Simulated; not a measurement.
What PBE and B3LYP cost for C16H15AuS4

C16H15AuS4 has 36 atoms, and is taken here with a charge of −1 and with spin multiplicity 2. A run at the B3LYP-D4/def2-TZVP level (774 basis functions) finished in 8.0 s, on one NVIDIA H100 GPU and 2 threads of an AMD EPYC 7R13 (Zen 3), building on an earlier run. Every run below took under a minute.

Neighbour distances: Au–S 2.26 Å, C–S 1.72 to 1.83 Å, C–C 1.38 to 1.54 Å, C–H 1.09 to 1.11 Å. Single points, computed with an electronic-structure code. Settings: def2-TZVP (774 functions); unrestricted; no search from other starts; density fitting; core potential. Each one ran with one NVIDIA H100 GPU and 2 threads of an AMD EPYC 7R13 (Zen 3).

Method    Energy (hartree)  Wall time  Notes
PBE-D4    −2346.21072       7.5 s      started from an earlier run
B3LYP-D4  −2347.77517       8.0 s      started from an earlier run
PBE0-D4   −2346.32492       9.0 s

No ratio to PBE-D4 is drawn for B3LYP-D4 or PBE0-D4, because of different settings or a start from an earlier run.

The starting geometry is the same as above. Geometry optimisation, computed with an electronic-structure code. Settings: def2-SVP (403 functions); unrestricted; no search from other starts; density fitting; core potential. r²SCAN-D4 took 43 s on one NVIDIA H100 GPU and 2 threads of an AMD EPYC 7R13 (Zen 3). Result: energy −2345.97492 hartree.

The B3LYP-D4/def2-TZVP run was launched with:
    dft run in.yaml --threads 2 --pin off --events-out ev --progress --plain --max-ram 32768MiB --backend cuda --devices 0, --max-vram 18GiB

Each time is the wall time of a single run on a host shared with other jobs, which makes it rough. Other jobs may have used the GPU too. The times of the program are those of a development build of December 2026. Results belong to these settings; their convergence is not shown here.
